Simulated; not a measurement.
Timings for C6H3F3: ωB97 and ωB97M-V

C6H3F3 has 12 atoms, and is taken here with a charge of +1 and with spin multiplicity 2. A run at the ωB97M-V/def2-TZVP level (297 basis functions) took 4.3 min, on 4 threads of an Arm Neoverse V1.

Neighbour distances: C–F 1.33 to 1.34 Å, C–C 1.38 to 1.39 Å, C–H 1.08 Å. Single points, run with an electronic-structure code. Settings: restricted open-shell. Hardware for each run: 4 threads of an Arm Neoverse V1.

Method   Basis                      Energy (hartree)  Wall time  Notes
ωB97     cc-pVTZ (312 functions)    −529.70524        61 s       also forces
ωB97M-V  def2-TZVP (297 functions)  −529.67633        4.3 min

No cost ratio is given, since the runs differ in settings.

The ωB97M-V/def2-TZVP run was launched with:
    dft run in.yaml --threads 4 --pin off --events-out ev --progress --plain --max-ram 11315MiB

Times are wall-clock times, each measured once on a shared host, where other jobs can slow it. The program was a development build of December 2026, and later builds may differ in speed. Unless noted, its times include a search for a lower state from other starts. The results hold for the settings shown, and need not be converged.
